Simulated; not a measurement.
# How long does CCSD(T) take for PbF2?

PbF2 has 3 atoms, and is taken here as neutral and with spin multiplicity 5, which need not be its ground state. A run at the CCSD(T)/def2-TZVPP level (112 basis functions) took 16 s, on 4 threads of an Arm Neoverse V1, building on an earlier run. Every run below took under a minute.

Neighbour distances: Pb–F 2.26 Å. No bond of normal length joins PbF and F, which come within 2.43 Å. Single points, run with an electronic-structure code. Settings: unrestricted; no search from other starts; core potential; started from an earlier run. Each run used 4 threads of an Arm Neoverse V1.

| Method | Basis | Energy (hartree) | Correlation energy (hartree) | Wall time | Notes |
| --- | --- | --- | --- | --- | --- |
| PBE-D4 | def2-TZVP (112 functions) | −392.22278 | – | 2.6 s |  |
| revPBE-D4 | def2-TZVP (112 functions) | −392.40153 | – | 2.6 s |  |
| r²SCAN-D4 | def2-TZVP (112 functions) | −392.39244 | – | 6.0 s |  |
| CAM-B3LYP-D4 | def2-TZVP (112 functions) | −392.30024 | – | 4.2 s |  |
| ωB97M-V | def2-TZVP (112 functions) | −392.25380 | – | 15 s |  |
| ωB97X-V | def2-TZVP (112 functions) | −392.26815 | – | 11 s |  |
| MP2 | def2-TZVP (112 functions) | −391.39261 | −0.76271 | 1.3 s | 6 frozen orbitals |
| RPA@PBE | def2-TZVP (112 functions) | −391.71923 | −1.23775 | 2.5 s | 6 frozen orbitals |
| CCSD(T) | def2-TZVPP (112 functions) | −391.41106 | −0.78117 | 16 s | 6 frozen orbitals |

No ratio to PBE-D4/def2-TZVP is drawn for the higher levels, because of different settings or a start from an earlier run.

The CCSD(T)/def2-TZVPP run was launched with `dft run in.yaml --threads 4 --pin off --events-out ev --progress --plain --max-ram 3916MiB`.

Times are wall-clock times, each measured once on a shared host, where other jobs can slow it. The program was a development build of December 2026, and later builds may differ in speed. Results belong to these settings; their convergence is not shown here.
